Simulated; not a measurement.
# How long does r²SCAN take for Mg7Y?

The system is a crystal of composition Mg7Y. A relaxation of cell and atoms at the r²SCAN level (8 atoms, 8×8×8 k mesh) needed 89 s, on 1 thread of an Arm Neoverse V2. Every run below took under five minutes.

Starting cell: 8 atoms, space group Fm-3m, edges of 6.567 Å, angles of 60°, 25.03 Å³ per atom. Relaxations of cell and atoms, run with an electronic-structure code. Settings: an 8×8×8 k mesh; no spin polarisation.
- PBE (plane waves to 420 eV with PAW; also fields on a grid): 19 s on 2 threads of an AMD EPYC 7R13 (Zen 3); relaxed volume 24.88 Å³/atom, no gap
- r²SCAN (plane waves to 500 eV with PAW): 89 s on 1 thread of an Arm Neoverse V2; relaxed volume 24.63 Å³/atom, no gap

No cost ratio is given, since the runs differ in hardware and settings.

The r²SCAN run was launched with `dft run input.yaml --threads 1 --pin off --max-ram 3072MiB --backend cpu --events-out ev --progress --plain --runs-dir out`.

Each time is the wall time of a single run on a host shared with other jobs, which makes it rough. The times of the program are those of a development build of December 2026. Results belong to these settings; their convergence is not shown here.
